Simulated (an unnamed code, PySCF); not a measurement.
# HBr: results and run times by method

HBr has 2 atoms, and is taken here with a charge of −1 and with spin multiplicity 2.

Neighbour distances: Br–H 1.42 Å. Single points, computed with PySCF 2.14.0 (with in-house routines). Settings: unrestricted; density fitting. Each run used 1 thread of an Arm Neoverse V2.

| Method | Basis | Energy (hartree) | Wall time |
| --- | --- | --- | --- |
| LDA | ma-def2-TZVP (58 functions) | −2571.15152 | 0.78 s |
| OPBE | ma-def2-TZVP (58 functions) | −2575.46016 | 1.0 s |
| r²SCAN-D3(BJ) | ma-def2-TZVP (58 functions) | −2574.69131 | 3.2 s |
| HF | ma-def2-TZVP (58 functions) | −2572.92157 | 0.21 s |
| CAM-B3LYP-D3(BJ) | ma-def2-TZVP (58 functions) | −2574.82698 | 1.2 s |
| LC-ωPBE | ma-def2-TZVP (58 functions) | −2574.34593 | 2.2 s |
| PBE0-D3(BJ) | ma-def2-TZVP (58 functions) | −2574.40712 | 1.1 s |
| PBE0-D3(BJ) | aug-cc-pVQZ (139 functions) | −2574.50910 | 2.4 s |

No ratio to LDA/ma-def2-TZVP is drawn for the higher levels, because of different settings or a very short run. The highest filled level lies above zero in at least one run, where the extra charge is then held only by the finite basis.

Neighbour distances: Br–H 1.42 Å. Single point, computed with the unnamed code. Settings: pc-4 (174 functions); unrestricted; B2PLYP (9 frozen orbitals). Result: energy −2574.47824 hartree.

The B2PLYP/pc-4 run was launched with `dft run molecule.yaml --threads 1 --pin off --max-ram 3480MiB --events-out events.jsonl --progress --plain --runs-dir runs`.

Times are wall-clock times, each measured once on a shared host, where other jobs can slow it. The results hold for the settings shown, and need not be converged.
